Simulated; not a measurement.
# Timings for Zr2In3: PBE and r²SCAN

The system is a crystal of composition Zr2In3. A run at the r²SCAN level (5 atoms, 6×6×6 k mesh) finished in 4.0 min, on 1 thread of an Intel Xeon at 2.5 GHz (Skylake/Cascade Lake). Every run below took under ten minutes.

Cell: 5 atoms, space group P-3m1, edges of 4.947, 4.947 and 6.124 Å, angles of 90°, 90° and 120°, 25.96 Å³ per atom. Single points with forces, stress and populations, computed with an electronic-structure code. Settings: a 6×6×6 k mesh; spin-polarised. Hardware for each run: 1 thread of an Intel Xeon at 2.5 GHz (Skylake/Cascade Lake).

| Method | Basis | Gap (eV) | Pressure (GPa) | Largest force (eV/Å) | Net moment (μB) | Wall time | Notes |
| --- | --- | --- | --- | --- | --- | --- | --- |
| PBE | PAW, 420 eV | none | 0.0 | 0.000 | 0.75 | 6.8 min | also bands on a path, DOS, Bader charges and fields on a grid |
| r²SCAN | PAW, 500 eV | none | −1.0 | 0.177 | 1.07 | 4.0 min |  |

No ratio is drawn from the two times, since the runs differ in settings.

The r²SCAN run was launched with `dft run input.yaml --threads 1 --pin off --max-ram 2560MiB --backend cpu --events-out ev --progress --plain --runs-dir out`.

Each time is the wall time of a single run on a shared host, where other jobs can slow it. The program was a development build of December 2026, and later builds may differ in speed. With spin, its times can include a search for a lower state. Some runs may not have reached the lowest state. Results belong to these settings; their convergence is not shown here.
